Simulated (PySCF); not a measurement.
# What X3LYP and PBE0 cost for C6H3ClN

C6H3ClN (SMILES N#Cc1ccc[c-]1Cl) has 11 atoms, and is taken here with a charge of −1 and with spin multiplicity 1. An NMR calculation at the PBE0/pcSseg-1 level (158 basis functions) finished in 14 s in PySCF, on 1 thread of an Arm Neoverse V2. Every run below took under a minute.

Neighbour distances: C–Cl 1.74 Å, C–N 1.16 Å, C–C 1.38 to 1.42 Å, C–H 1.08 Å. NMR calculations, run with PySCF 2.14.0 (with in-house routines). Settings: density fitting. Hardware for each run: 1 thread of an Arm Neoverse V2.
- PBE0 (pcSseg-1, 158 functions; also field gradients): 14 s; mean C shielding 77.1 ppm, mean H shielding 26.09 ppm, HOMO–LUMO gap 6.11 eV
- X3LYP (def2-SVP, 131 functions): 9.3 s; mean C shielding 89.8 ppm, mean H shielding 26.74 ppm, HOMO–LUMO gap 5.87 eV

No cost ratio is given, since the runs differ in settings.

Times are wall-clock times, each measured once on a shared host, where other jobs can slow it. The results hold for the settings shown, and need not be converged.
